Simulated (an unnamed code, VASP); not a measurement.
# What PBE and HSE06 cost for C2H4

The system is C2H4 in a periodic box. A run at the HSE06-D3(BJ) level (6 atoms, 1×1×1 k mesh) finished in 7.4 s in the unnamed code, on one NVIDIA H100 GPU and 2 threads of an AMD EPYC 7R13 (Zen 3).

Cell: 6 atoms, edges of 13.015, 13.515 and 14.015 Å, angles of 90°. Single points, run with the unnamed code. Settings: a 1×1×1 k mesh; no spin polarisation. Hardware for each run: one NVIDIA H100 GPU and 2 threads of an AMD EPYC 7R13 (Zen 3).

| Method | Basis | Gap (eV) | Largest force (eV/Å) | Wall time | Notes |
| --- | --- | --- | --- | --- | --- |
| LDA | PAW, 420 eV | 5.65 | 0.609 | 4.3 s | also forces |
| PBE | PAW, 420 eV | 5.68 | 0.013 | 3.8 s | also forces |
| r²SCAN | PAW, 500 eV | 6.16 | 0.271 | 7.4 s | also forces |
| HSE06-D3(BJ) | PAW, 420 eV | 7.03 | – | 7.4 s |  |

No ratio to PBE is drawn for r²SCAN or HSE06-D3(BJ), since the runs differ in settings. From PBE to HSE06-D3(BJ) the gap goes from 5.68 to 7.03 eV.

The cell is the same as above. Single points with forces and stress, run with VASP 6.6.1. Settings: a 1×1×1 k mesh; no spin polarisation. Each run used 1 MPI rank on an Intel Xeon Platinum 8481C (Sapphire Rapids).

| Method | Basis | Gap (eV) | Largest force (eV/Å) |
| --- | --- | --- | --- |
| PBE-D3(BJ) | PAW (C, H), 520 eV | 5.68 | 0.047 |
| r²SCAN | PAW (C, H), 580 eV | 6.17 | 0.218 |
| HSE06-D3(BJ) | PAW (C, H), 520 eV | 7.03 | 0.263 |

From PBE-D3(BJ) to HSE06-D3(BJ) the gap goes from 5.68 to 7.03 eV. r²SCAN and HSE06-D3(BJ) include a first step with PBE.

The starting cell is the same as above. Relaxations of the atoms, run with the unnamed code. Settings: a 1×1×1 k mesh; no spin polarisation. Each run used one NVIDIA H100 GPU and 2 threads of an AMD EPYC 7R13 (Zen 3).

| Method | Basis | Gap (eV) | Wall time |
| --- | --- | --- | --- |
| LDA | PAW, 420 eV | 5.74 | 8.3 s |
| r²SCAN+rVV10 | PAW, 500 eV | 6.23 | 31 s |

No cost ratio is given, since the runs differ in settings.

Each step of the HSE06-D3(BJ) (VASP) run was launched with `mpirun -np 1 vasp_gam > vasp.out`.

Times are wall-clock times, each measured once on a shared host, where other jobs can slow it. Other jobs may have used the GPU too. The unnamed code was a development build of December 2026, and later builds may differ in speed. Gaps lie between the cell's highest filled and lowest empty level on the k mesh. The results hold for the settings shown, and need not be converged.
